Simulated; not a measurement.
# The cost of calculations on CH6N2OW

CH6N2OW has 11 atoms, and is taken here as neutral and with spin multiplicity 1. A run at the CCSD(T)/def2-SVP level (118 basis functions) took 36 s, on 2 threads of an Arm Neoverse V1. Every run below took under a minute.

Neighbour distances include: W–O 1.87 Å, W–N 1.94 to 2.11 Å, W–C 2.12 Å, N–N 1.39 Å. Single points, run with an electronic-structure code. Settings: core potential. Each run used 2 threads of an Arm Neoverse V1.
- MP2 (def2-TZVPP, 264 functions; 4 frozen orbitals): 9.6 s; energy −292.87828 hartree, correlation energy −1.36045 hartree
- CCSD(T) (def2-SVP, 118 functions; 4 frozen orbitals): 36 s; energy −292.31414 hartree, correlation energy −1.10021 hartree

No ratio is drawn from the two times, since the runs differ in settings.

The CCSD(T)/def2-SVP run was launched with `dft run input.yaml --threads 2 --pin off --max-ram 5220MiB --events-out events.jsonl --progress --plain --runs-dir runs`.

Times are wall-clock times, each measured once on a shared host, where other jobs can slow it. The times of the program are those of a development build of December 2026. Unless noted, its times include a search for a lower state from other starts. Results belong to these settings; their convergence is not shown here.
